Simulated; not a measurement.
The cost of calculations on C2H5F3Sn

C2H5F3Sn (SMILES C[CH](F)[SnH]([F])[F]) has 11 atoms, and is taken here as neutral and with spin multiplicity 1. A run at the r²SCAN-D4/def2-SVP level (121 basis functions) took 2.2 s, on 2 threads of an Arm Neoverse V2.

Neighbour distances include: Sn–F 2.01 Å, Sn–C 2.33 Å, C–F 1.35 Å, C–C 1.49 Å. Single points, computed with an electronic-structure code. Each run used 2 threads of an Arm Neoverse V2.

Method     Basis                     Energy (hartree)  HOMO–LUMO gap (eV)  Wall time  Notes
r²SCAN-D4  def2-SVP (121 functions)  −592.68143        4.60                2.2 s      no search from other starts; core potential
HF         STO-3G (57 functions)     −6335.10519       –                   0.48 s

No cost ratio is given, since the runs differ in settings.

The r²SCAN-D4/def2-SVP run was launched with:
    dft run input.yaml --threads 2 --pin off --max-ram 5220MiB --events-out events.jsonl --progress --plain --runs-dir runs

Each time is the wall time of a single run on a shared host, where other jobs can slow it. The program was a development build of December 2026, and later builds may differ in speed. Unless noted, its times include a search for a lower state from other starts. Results belong to these settings; their convergence is not shown here.
